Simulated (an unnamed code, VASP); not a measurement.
# TaSi17N24H: PBEsol and HSE06

The system is a supercell of composition TaSi17N24H with a charge of +1 per cell. A run at the HSE06 level (43 atoms, 1×1×1 shifted k mesh) needed 88 s in the unnamed code, on 7 threads of an Arm Neoverse V2.

Cell: 43 atoms, edges of 7.625, 7.625 and 8.731 Å, angles of 90°, 90° and 120°, 10.22 Å³ per atom. Single point with forces, populations and analysis of states, run with the unnamed code. Settings: plane waves to 420 eV with PAW; a 1×1×1 shifted k mesh; spin-polarised; symmetry off. HSE06 took 88 s on 7 threads of an Arm Neoverse V2. Result: gap 3.25 eV, largest force 0.294 eV/Å, net moment 1.00 μB.

The cell is the same as above. Single point with forces, stress, populations and fields on a grid, computed with VASP 6.6.1. Settings: plane waves to 520 eV with PAW (H, N, Si, Ta_pv); a 1×1×1 shifted k mesh; spin-polarised; symmetry off; PBEsol. Result: largest force 0.215 eV/Å, net moment 1.00 μB.

A busy host probably lengthened the run of PBEsol.

The HSE06 run was launched with `dft run in.yaml --threads 7 --pin off --max-ram 13300MiB --runs-dir r --events-out ev --progress --plain`.

Each time is the wall time of a single run on a host shared with other jobs, which makes it rough. The unnamed code was a development build of December 2026, and later builds may differ in speed. With spin, its times can include a search for a lower state. Gaps lie between the cell's highest filled and lowest empty level on the k mesh. The 1×1×1 mesh is coarse, and a denser one would cost more. The results hold for the settings shown, and need not be converged.
